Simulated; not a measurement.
How long does HSE06 take for BSi8O16?

The system is a supercell of composition BSi8O16. A run at the HSE06 level (25 atoms, 1×1×1 shifted k mesh) finished in 34 s, on 8 threads of an Arm Neoverse V1, building on an earlier run.

Cell: 25 atoms, edges of 8.726, 8.726 and 7.186 Å, angles of 65.7°, 65.7° and 48.6°, 14.65 Å³ per atom. Single points with forces, computed with an electronic-structure code. Settings: a 1×1×1 shifted k mesh; spin-polarised; total moment held. Each one ran with 8 threads of an Arm Neoverse V1.

Method  Basis                         Gap (eV)  Largest force (eV/Å)  Net moment (μB)  Wall time  Notes
PBE     PAW (an earlier set), 550 eV  1.54      0.024                 1.00             4.5 s
r²SCAN  PAW (an earlier set), 500 eV  2.06      0.448                 1.00             7.1 s
HSE06   PAW (an earlier set), 420 eV  2.96      0.525                 1.00             34 s       started from an earlier run; also populations, field gradients and analysis of states

No ratio to PBE is drawn for r²SCAN or HSE06, since the runs differ in settings.

The HSE06 run was launched with:
    dft run input.yaml --threads 8 --pin off --max-ram 18841MiB --backend cpu --events-out ev --progress --plain --runs-dir out

Times are wall-clock times, each measured once on a host shared with other jobs, which makes it rough. The times of the program are those of a development build of December 2026. With spin, its times can include a search for a lower state. Gaps lie between the cell's highest filled and lowest empty level on the k mesh. The 1×1×1 mesh is coarse, and a denser one would cost more. Results belong to these settings; their convergence is not shown here.
